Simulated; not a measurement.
What HF and r²SCAN cost for BeAlSiH3

BeAlSiH3 has 6 atoms, and is taken here as neutral and with spin multiplicity 1. A run at the r²SCAN-D4/def2-SVP level (60 basis functions) finished in 1.8 s, on 2 threads of an Arm Neoverse V1. Every run below took under ten seconds.

Neighbour distances: Al–Si 2.32 Å, Be–Al 2.31 Å, Al–H 1.80 Å, Be–H 1.33 to 1.58 Å. Single points, computed with an electronic-structure code. Each run used 2 threads of an Arm Neoverse V1.

Method     Basis                    Energy (hartree)  Wall time  Notes
r²SCAN-D4  def2-SVP (60 functions)  −548.03694        1.8 s      no search from other starts
HF         STO-3G (26 functions)    −540.55437        0.18 s

No ratio is drawn from the two times, since the runs differ in settings.

The r²SCAN-D4/def2-SVP run was launched with:
    dft run input.yaml --threads 2 --pin off --max-ram 4350MiB --events-out events.jsonl --progress --plain --runs-dir runs

Each time is the wall time of a single run on a host shared with other jobs, which makes it rough. The times of the program are those of a development build of December 2026. Unless noted, its times include a search for a lower state from other starts. The results hold for the settings shown, and need not be converged.
